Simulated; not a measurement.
# How long does r²SCAN take for C5H7ClS?

C5H7ClS (SMILES C=C(Cl)C1CSC1) has 14 atoms, and is taken here as neutral and with spin multiplicity 1. A run at the r²SCAN-D4/def2-SVP level (141 basis functions) took 2.1 s, on 4 threads of an Arm Neoverse V1. Every run below took under ten seconds.

Neighbour distances: C–Cl 1.74 Å, C–S 1.83 Å, C–C 1.32 to 1.54 Å, C–H 1.07 to 1.10 Å. Single points, computed with an electronic-structure code. Each one ran with 4 threads of an Arm Neoverse V1.

| Method | Basis | Energy (hartree) | Wall time | Notes |
| --- | --- | --- | --- | --- |
| r²SCAN-D4 | def2-SVP (141 functions) | −1052.50445 | 2.1 s | no search from other starts |
| HF | STO-3G (50 functions) | −1038.81710 | 0.20 s |  |

No cost ratio is given, since the runs differ in settings.

The r²SCAN-D4/def2-SVP run was launched with `dft run input.yaml --threads 4 --pin off --max-ram 7830MiB --events-out events.jsonl --progress --plain --runs-dir runs`.

Times are wall-clock times, each measured once on a shared host, where other jobs can slow it. The program was a development build of December 2026, and later builds may differ in speed. Unless noted, its times include a search for a lower state from other starts. The results hold for the settings shown, and need not be converged.
